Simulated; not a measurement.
# What PBE and PBE0 cost for C8H11F6N3O4S2

C8H11F6N3O4S2 has 34 atoms, and is taken here with a charge of −1 and with spin multiplicity 2. A run at the PBE0-D4/def2-TZVP level (791 basis functions) needed 13 s, on one NVIDIA H100 GPU and 2 threads of an AMD EPYC 7R13 (Zen 3).

Neighbour distances include: S–O 1.46 to 1.48 Å, N–S 1.61 to 1.62 Å, C–S 1.86 to 1.89 Å, C–F 1.32 to 1.34 Å. No bond of normal length joins C6H11N2 and C2F6NO4S2, which come within 2.03 Å. Single points, run with an electronic-structure code. Settings: def2-TZVP (791 functions); unrestricted; no search from other starts; density fitting. Each run used one NVIDIA H100 GPU and 2 threads of an AMD EPYC 7R13 (Zen 3).

| Method | Energy (hartree) | Wall time | Notes |
| --- | --- | --- | --- |
| PBE-D4 | −2170.90267 | 12 s | started from an earlier run |
| PBE0-D4 | −2170.95361 | 13 s |  |
| r²SCANh-D4 | −2171.86766 | 9.0 s | started from an earlier run |

No ratio to PBE-D4 is drawn for PBE0-D4 or r²SCANh-D4, because of different settings or a start from an earlier run. The highest filled level lies above zero in at least one run, where the extra charge is then held only by the finite basis.

The starting geometry is the same as above. Geometry optimisation, run with an electronic-structure code. Settings: def2-SVP (385 functions); unrestricted; no search from other starts. r²SCAN-D4 took 87 s on one NVIDIA H100 GPU and 2 threads of an AMD EPYC 7R13 (Zen 3). Result: energy −2169.96455 hartree.

The highest filled level lies above zero in at least one run, where the extra charge is then held only by the finite basis.

The PBE0-D4/def2-TZVP run was launched with `dft run in.yaml --threads 2 --pin off --events-out ev --progress --plain --max-ram 31744MiB --backend cuda --devices 0, --max-vram 18GiB`.

Each time is the wall time of a single run on a shared host, where other jobs can slow it. Other jobs may have used the GPU too. The program was a development build of December 2026, and later builds may differ in speed. Results belong to these settings; their convergence is not shown here.
